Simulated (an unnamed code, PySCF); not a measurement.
# How long does PBE0 take for C2H11GeNSi?

C2H11GeNSi (SMILES C[CH2][GeH]([NH2])[SiH3]) has 16 atoms, and is taken here as neutral and with spin multiplicity 1. A TDDFT calculation at the PBE0/def2-SVPD level (210 basis functions) finished in 31 s in PySCF, on 1 thread of an Arm Neoverse V1.

Neighbour distances include: Ge–Si 2.35 Å, Ge–N 1.83 Å, Ge–C 2.01 Å, C–C 1.52 Å. Single points, run with the unnamed code. Each one ran with 4 threads of an Arm Neoverse V1.

| Method | Basis | Energy (hartree) | Notes |
| --- | --- | --- | --- |
| r²SCAN-D4 | def2-SVP (147 functions) | −2503.51567 | no search from other starts |
| HF | STO-3G (53 functions) | −2472.36671 |  |

Another geometry was used too. Neighbour distances include: Ge–Si 2.34 Å, Ge–N 1.83 Å, Ge–C 2.01 Å, C–C 1.52 Å. TDDFT calculation with polarisability, computed with PySCF 2.14.0 (with in-house routines). Settings: def2-SVPD (210 functions); density fitting. PBE0 (6 singlets and 2 triplets) took 31 s on 1 thread of an Arm Neoverse V1. Result: lowest singlet excitation 5.60 eV, HOMO–LUMO gap 6.89 eV.

The r²SCAN-D4/def2-SVP run was launched with `dft run input.yaml --threads 4 --pin off --max-ram 7830MiB --events-out events.jsonl --progress --plain --runs-dir runs`.

Times are wall-clock times, each measured once on a host shared with other jobs, which makes it rough. The unnamed code was a development build of December 2026. Results belong to these settings; their convergence is not shown here.
